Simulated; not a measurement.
# CH4BeO: results and run times by method

CH4BeO has 7 atoms, and is taken here as neutral and with spin multiplicity 3, which need not be its ground state. A run at the PBE0-D4/def2-TZVP level (105 basis functions) needed 4.3 s, on 4 threads of an Arm Neoverse N1. Every run below took under ten seconds.

Neighbour distances: Be–O 1.43 Å, Be–C 1.69 Å, O–H 0.96 Å, C–H 1.10 Å. Single points, computed with an electronic-structure code. Settings: def2-TZVP (105 functions); unrestricted; no search from other starts. Each one ran with 4 threads of an Arm Neoverse N1.
- PBE-D4 (started from an earlier run): 1.7 s; energy −130.18363 hartree
- r²SCAN-D4 (started from an earlier run): 5.5 s; energy −130.27210 hartree
- PBE0-D4: 4.3 s; energy −130.18085 hartree

No ratio to PBE-D4 is drawn for r²SCAN-D4 or PBE0-D4, because of different settings or a start from an earlier run.

The PBE0-D4 run was launched with `dft run in.yaml --threads 4 --pin off --events-out ev --progress --plain --max-ram 3916MiB`.

Times are wall-clock times, each measured once on a shared host, where other jobs can slow it. The program was a development build of December 2026, and later builds may differ in speed. The results hold for the settings shown, and need not be converged.
